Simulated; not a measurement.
Timings for C2H2BClO: BLYP, CCSD(T) and more

C2H2BClO has 7 atoms, and is taken here as neutral and with spin multiplicity 1. A run at the CCSD(T)/def2-TZVPP level (194 basis functions) needed 95 s, on 2 threads of an Arm Neoverse V1. Every run below took under five minutes.

Neighbour distances include: B–Cl 1.74 Å, C–O 1.25 Å, C–C 1.34 Å, B–C 1.44 Å. Single points, run with an electronic-structure code. Hardware for each run: 2 threads of an Arm Neoverse V1.

Method      Basis                       Energy (hartree)  Correlation energy (hartree)  HOMO–LUMO gap (eV)  Dipole (D)  Wall time  Notes
BLYP-D4     def2-TZVPP (194 functions)  −637.66312        –                             2.35                –           2.6 s
revPBE-D4   def2-TZVPP (194 functions)  −637.58263        –                             2.36                –           2.4 s
B97M-V      def2-TZVPP (194 functions)  −637.56756        –                             2.98                –           11 s
r²SCAN-D4   def2-TZVPP (194 functions)  −637.56494        –                             2.78                2.87        6.0 s      also forces
HSE06-D4    def2-TZVPP (194 functions)  −637.31199        –                             3.76                –           3.5 s
PBE0-D4     def2-TZVPP (194 functions)  −637.32880        –                             4.54                –           3.2 s
r²SCAN0-D4  def2-TZVPP (194 functions)  −637.52682        –                             4.84                –           6.0 s
PBE-QIDH    def2-TZVPP (194 functions)  −637.20265        –                             –                   –           7.5 s      9 frozen orbitals
MP2         def2-QZVPP (358 functions)  −636.83202        −0.87683                      –                   –           25 s       9 frozen orbitals
RPA@PBE     def2-TZVPP (194 functions)  −637.19473        −1.33542                      –                   –           5.5 s      9 frozen orbitals
CCSD(T)     def2-TZVPP (194 functions)  −636.82565        −0.89095                      –                   –           95 s       9 frozen orbitals

On like hardware and at like settings, PBE-QIDH/def2-TZVPP took about 2.9 times as long as BLYP-D4/def2-TZVPP, RPA@PBE/def2-TZVPP about 2.1 times and CCSD(T)/def2-TZVPP about 36 times. No ratio to BLYP-D4/def2-TZVPP is drawn for r²SCAN-D4/def2-TZVPP or MP2/def2-QZVPP, since the runs differ in settings.

The CCSD(T)/def2-TZVPP run was launched with:
    dft run in.yaml --threads 2 --pin off --events-out ev --progress --plain --max-ram 4352MiB

Each time is the wall time of a single run on a shared host, where other jobs can slow it. The program was a development build of December 2026, and later builds may differ in speed. Unless noted, its times include a search for a lower state from other starts. The results hold for the settings shown, and need not be converged.
